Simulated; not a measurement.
# What B97 and r²SCAN50 cost for Ga2NH3F2

Ga2NH3F2 has 8 atoms, and is taken here with a charge of +1 and with spin multiplicity 2. A run at the r²SCAN50/aug-pcseg-2 level (325 basis functions) took 2.3 min, on 4 threads of an Arm Neoverse V2.

Neighbour distances: Ga–F 1.74 Å, Ga–N 1.80 to 1.84 Å, Ga–H 1.56 Å, N–H 1.01 Å. Single points with forces, run with an electronic-structure code. Settings: unrestricted. Each one ran with 4 threads of an Arm Neoverse V2.

| Method | Basis | Energy (hartree) | Wall time | Notes |
| --- | --- | --- | --- | --- |
| B97 | pcseg-2 (218 functions) | −4105.60281 | 37 s | density fitting |
| r²SCAN50 | aug-pcseg-2 (325 functions) | −4136.02079 | 2.3 min | scalar-relativistic |

No cost ratio is given, since the runs differ in settings.

The r²SCAN50/aug-pcseg-2 run was launched with `dft run in.yaml --threads 4 --pin off --events-out ev --progress --plain --max-ram 10444MiB`.

Each time is the wall time of a single run on a shared host, where other jobs can slow it. The program was a development build of December 2026, and later builds may differ in speed. Unless noted, its times include a search for a lower state from other starts. The results hold for the settings shown, and need not be converged.
